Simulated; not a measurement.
# The cost of calculations on C6H2I2OS

C6H2I2OS has 12 atoms, and is taken here with a charge of +1 and with spin multiplicity 2. A run at the PBE0/def2-SVPD level (256 basis functions) finished in 1.8 min, on 8 threads of an Arm Neoverse V2.

Neighbour distances include: C–I 2.08 Å, C–S 1.64 Å, C–O 1.21 Å, C–C 1.35 to 1.49 Å. Single point, computed with an electronic-structure code. Settings: def2-SVPD (256 functions); unrestricted; core potential. PBE0 took 1.8 min on 8 threads of an Arm Neoverse V2. Result: energy −1297.50183 hartree.

Another geometry was used too. Neighbour distances include: C–I 2.09 Å, C–S 1.66 Å, C–O 1.21 Å, C–C 1.35 to 1.47 Å. Single point, run with an electronic-structure code. Settings: def2-mTZVP (238 functions); unrestricted; core potential. revPBE-D3(BJ) took 30 s on 8 threads of an Intel Xeon 6975P-C (Granite Rapids). Result: energy −1298.21724 hartree.

The PBE0/def2-SVPD run was launched with `dft run input.yaml --threads 8 --pin off --max-ram 13920MiB --events-out events.jsonl --progress --plain --runs-dir runs`.

Each time is the wall time of a single run on a host shared with other jobs, which makes it rough. The times of the program are those of a development build of December 2026. Unless noted, its times include a search for a lower state from other starts. The results hold for the settings shown, and need not be converged.
